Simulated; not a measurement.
# The cost of calculations on RuCl2

The system is a crystal of composition RuCl2. A run at the HSE06 level (3 atoms, 6×6×4 k mesh) took 35 s, on 2 threads of an Arm Neoverse V2.

Cell: 3 atoms, space group P-3m1, edges of 3.599, 3.599 and 6.342 Å, angles of 90°, 90° and 120°, 23.72 Å³ per atom. Single points with forces, stress, populations and fields on a grid, computed with an electronic-structure code. Settings: no spin polarisation. Each one ran with 2 threads of an Arm Neoverse V2.

| Method | Basis | k mesh | Gap (eV) | Pressure (GPa) | Largest force (eV/Å) | Wall time | Notes |
| --- | --- | --- | --- | --- | --- | --- | --- |
| PBE | PAW, 420 eV | 12×12×6 | 1.07 | 0.0 | 0.000 | 25 s | also bands on a path, DOS and Bader charges |
| r²SCAN | PAW, 500 eV | 12×12×6 | 1.53 | −0.3 | 0.149 | 9.6 s |  |
| HSE06 | PAW, 420 eV | 6×6×4 | 3.04 | −0.7 | 0.042 | 35 s |  |

No ratio to PBE is drawn for r²SCAN or HSE06, since the runs differ in settings.

The HSE06 run was launched with `dft run input.yaml --threads 2 --pin off --max-ram 2662MiB --backend cpu --events-out ev --progress --plain --runs-dir out`.

Times are wall-clock times, each measured once on a host shared with other jobs, which makes it rough. The times of the program are those of a development build of December 2026. Gaps are read on the k mesh, which can miss the band edges. Results belong to these settings; their convergence is not shown here.
